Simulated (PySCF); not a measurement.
Timings for SnH2F2: PBE, CCSD(T) and more

SnH2F2 has 5 atoms, and is taken here as neutral and with spin multiplicity 1. A run at the CCSD(T)/def2-TZVPP level (140 basis functions) needed 4.1 min in PySCF, on 2 threads of an AMD EPYC 7R43 (Zen 3). Every run below took under five minutes.

Neighbour distances: Sn–F 1.90 Å, Sn–H 1.67 to 1.96 Å. The geometry comes from a search for a transition state. Single points, computed with PySCF 2.14.0. Settings: def2-TZVPP (140 functions); density fitting; core potential. Each run used 2 threads of an AMD EPYC 7R43 (Zen 3).

Method     Energy (hartree)  Correlation energy (hartree)  HOMO–LUMO gap (eV)  Dipole (D)  Wall time  Notes
PBE-D4     −415.03699        –                             1.76                3.10        8.1 s
SVWN5      −413.61957        –                             1.73                3.25        6.0 s
r²SCAN-D4  −415.22313        –                             2.08                3.22        11 s
B3LYP-D4   −415.30066        –                             3.11                3.37        5.7 s
PBE0-D4    −415.03217        –                             3.52                3.34        5.7 s
ωB97M-V    −415.11063        –                             7.43                3.41        32 s
PBE-QIDH   −414.80366        –                             –                   –           7.5 s      6 frozen orbitals
MP2        −414.24588        −0.85225                      –                   –           2.2 s      6 frozen orbitals
CCSD(T)    −414.27552        −0.88188                      –                   –           4.1 min    6 frozen orbitals

At the same numerical settings on the same kind of machine, ωB97M-V took about 4.0 times as long as PBE-D4, PBE-QIDH about as long and CCSD(T) about 30 times. No ratio to PBE-D4 is drawn for MP2, because of a very short run. MP2 gives 97 % of the correlation energy of CCSD(T).

The CCSD(T) run was launched with:
    python input.py

Each time is the wall time of a single run on a host shared with other jobs, which makes it rough. Results belong to these settings; their convergence is not shown here.
